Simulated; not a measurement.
# Timings for K2Br2: PBE, PBE0 and more

K2Br2 has 4 atoms, and is taken here with a charge of −1 and with spin multiplicity 2. A run at the PBE0-D4/def2-TZVPD level (186 basis functions) took 12 s, on 4 threads of an Arm Neoverse V1, building on an earlier run. Every run below took under a minute.

Neighbour distances: K–Br 3.05 Å, K–K 4.06 Å. Single points, run with an electronic-structure code. Settings: def2-TZVPD (186 functions); unrestricted; no search from other starts; started from an earlier run. Hardware for each run: 4 threads of an Arm Neoverse V1.

| Method | Energy (hartree) | Wall time |
| --- | --- | --- |
| PBE-D4 | −6347.19186 | 6.0 s |
| r²SCAN-D4 | −6348.30245 | 18 s |
| PBE0-D4 | −6347.46800 | 12 s |

No ratio to PBE-D4 is drawn for r²SCAN-D4 or PBE0-D4, because of a start from an earlier run. The highest filled level lies above zero in at least one run, where the extra charge is then held only by the finite basis.

The PBE0-D4 run was launched with `dft run in.yaml --threads 4 --pin off --events-out ev --progress --plain --max-ram 3916MiB`.

Each time is the wall time of a single run on a host shared with other jobs, which makes it rough. The program was a development build of December 2026, and later builds may differ in speed. The results hold for the settings shown, and need not be converged.
